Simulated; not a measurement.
# CH6AlNOSSi at 8 levels of theory: results, times and hardware

CH6AlNOSSi (SMILES O[Si]1(CS)[NH][AlH]1) has 12 atoms, and is taken here as neutral and with spin multiplicity 1. A run at the CCSD(T)/def2-TZVPP level (303 basis functions) needed 10 s, on one NVIDIA H100 GPU and 2 threads of an AMD EPYC 7R13 (Zen 3).

Neighbour distances include: Al–Si 2.30 Å, Si–O 1.65 Å, C–S 1.81 Å, Si–N 1.74 Å. Single points, run with an electronic-structure code. Hardware for each run: one NVIDIA H100 GPU and 2 threads of an AMD EPYC 7R13 (Zen 3).

| Method | Basis | Energy (hartree) | Correlation energy (hartree) | HOMO–LUMO gap (eV) | Dipole (D) | Wall time | Notes |
| --- | --- | --- | --- | --- | --- | --- | --- |
| PBE-D4 | def2-TZVPP (303 functions) | −1101.33605 | – | 3.50 | 1.71 | 5.5 s | also forces |
| r²SCAN-D4 | def2-TZVPP (303 functions) | −1101.81451 | – | 3.94 | 1.77 | 4.5 s | also forces |
| PBE0-D4 | def2-TZVPP (303 functions) | −1101.42380 | – | 5.25 | – | 6.0 s |  |
| ωB97M-V | def2-TZVPP (303 functions) | −1101.86161 | – | 8.85 | 1.82 | 11 s | also forces |
| ωB97X-V | def2-TZVPP (303 functions) | −1101.77831 | – | 9.31 | – | 9.0 s |  |
| B2PLYP | def2-TZVPP (303 functions) | −1101.48835 | – | – | – | 6.5 s | 18 frozen orbitals |
| MP2 | def2-QZVPP (561 functions) | −1100.32342 | −1.06677 | – | – | 8.0 s | 18 frozen orbitals |
| CCSD(T) | def2-TZVPP (303 functions) | −1100.30437 | −1.08343 | – | – | 10 s | 18 frozen orbitals |

No ratio to PBE-D4/def2-TZVPP is drawn for the higher levels, because of different settings or a GPU on a shared host.

The CCSD(T)/def2-TZVPP run was launched with `dft run in.yaml --threads 2 --pin off --events-out ev --progress --plain --max-ram 32768MiB --backend cuda --devices 0, --max-vram 18GiB`.

Each time is the wall time of a single run on a shared host, where other jobs can slow it. Other jobs may have used the GPU too. The times of the program are those of a development build of December 2026. Unless noted, its times include a search for a lower state from other starts. The results hold for the settings shown, and need not be converged.
